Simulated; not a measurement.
What PBE and CCSDT(Q) cost for BNHO

BNHO has 4 atoms, and is taken here as neutral and with spin multiplicity 2. A run at the CCSDT(Q)/cc-pVDZ level (47 basis functions) needed 2.0 min, on 1 thread of an Arm Neoverse V1. Every run below took under five minutes.

Neighbour distances: B–O 1.30 Å, B–N 1.46 Å, N–H 1.02 Å. Single points, computed with an electronic-structure code. Each run used 1 thread of an Arm Neoverse V1.

Method         Basis                   Energy (hartree)  Correlation energy (hartree)  Dipole (D)  Wall time  Notes
PBE            cc-pVDZ (47 functions)  −155.14001        –                             –           6.5 s      unrestricted
revPBE         cc-pVDZ (47 functions)  −155.27858        –                             –           6.5 s      unrestricted
B97M-V         cc-pVDZ (47 functions)  −155.29159        –                             –           21 s       unrestricted
r²SCAN         cc-pVDZ (47 functions)  −155.23463        –                             1.40        12 s       unrestricted; also forces
HF             cc-pVDZ (47 functions)  −154.50066        –                             –           2.0 s      unrestricted
B3LYP          cc-pVDZ (47 functions)  −155.31498        –                             –           2.6 s      unrestricted
PBE0           cc-pVDZ (47 functions)  −155.13082        –                             1.57        4.3 s      unrestricted; also forces
ωB97M-V        cc-pVDZ (47 functions)  −155.26101        –                             1.64        12 s       unrestricted; also forces
B2PLYP         cc-pVDZ (47 functions)  −155.15844        –                             –           15 s       3 frozen orbitals; unrestricted
MP2            cc-pVDZ (47 functions)  −154.96461        −0.42484                      –           0.24 s     3 frozen orbitals; restricted open-shell; no search from other starts; scalar-relativistic
RPA@PBE        cc-pVDZ (47 functions)  −155.08411        −0.66480                      –           8.5 s      3 frozen orbitals; unrestricted
MRCISD+Q(3,5)  STO-3G (16 functions)   −152.65829        –                             –           1.1 s      frozen core; restricted open-shell; scalar-relativistic
CCSD(T)        cc-pVDZ (47 functions)  −154.91462        −0.45741                      –           18 s       3 frozen orbitals; restricted open-shell; also forces
CCSDT(Q)       cc-pVDZ (47 functions)  −154.91781        −0.46060                      –           2.0 min    3 frozen orbitals; restricted open-shell

No ratio to PBE/cc-pVDZ is drawn for the higher levels, because of different settings or searches for a lower state. ⟨S²⟩ of the unrestricted determinant reaches 1.65, against 0.75 for a pure spin state. CCSDT(Q)/cc-pVDZ lies 3.19 millihartree below CCSD(T)/cc-pVDZ.

The CCSDT(Q)/cc-pVDZ run was launched with:
    dft run in.yaml --threads 1 --pin off --events-out ev --progress --plain --max-ram 2393MiB

Times are wall-clock times, each measured once on a shared host, where other jobs can slow it. The times of the program are those of a development build of December 2026. Unless noted, its times include a search for a lower state from other starts. Results belong to these settings; their convergence is not shown here.
